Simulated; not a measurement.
# The cost of calculations on SiNSeF

SiNSeF (SMILES F[Si]1=N[Se]1) has 4 atoms, and is taken here as neutral and with spin multiplicity 1. A run at the CCSD(T)/def2-TZVPP level (152 basis functions) took 1.9 min, on 1 thread of an Intel Xeon at 2.5 GHz (Skylake/Cascade Lake). Every run below took under five minutes.

Neighbour distances: Si–Se 2.20 Å, N–Se 2.24 Å, Si–F 1.59 Å, Si–N 1.61 Å. Single points, run with an electronic-structure code. Hardware for each run: 1 thread of an Intel Xeon at 2.5 GHz (Skylake/Cascade Lake).

| Method | Basis | Energy (hartree) | Wall time | Notes |
| --- | --- | --- | --- | --- |
| r²SCAN-D4 | def2-SVP (78 functions) | −2844.98220 | 3.6 s | no search from other starts |
| HF | STO-3G (37 functions) | −2810.79012 | 0.86 s |  |

No cost ratio is given, since the runs differ in settings.

Another geometry was used too. Neighbour distances: Si–Se 2.13 Å, N–Se 2.31 Å, Si–F 1.59 Å, Si–N 1.63 Å. Single point, run with an electronic-structure code. Settings: def2-TZVPP (152 functions). CCSD(T) (16 frozen orbitals) took 1.9 min on 1 thread of an Intel Xeon at 2.5 GHz (Skylake/Cascade Lake). Result: energy −2843.55725 hartree, correlation energy −0.87438 hartree.

The CCSD(T)/def2-TZVPP run was launched with `dft run input.yaml --threads 1 --pin off --max-ram 2610MiB --events-out events.jsonl --progress --plain --runs-dir runs`.

Each time is the wall time of a single run on a shared host, where other jobs can slow it. The times of the program are those of a development build of December 2026. Unless noted, its times include a search for a lower state from other starts. The results hold for the settings shown, and need not be converged.
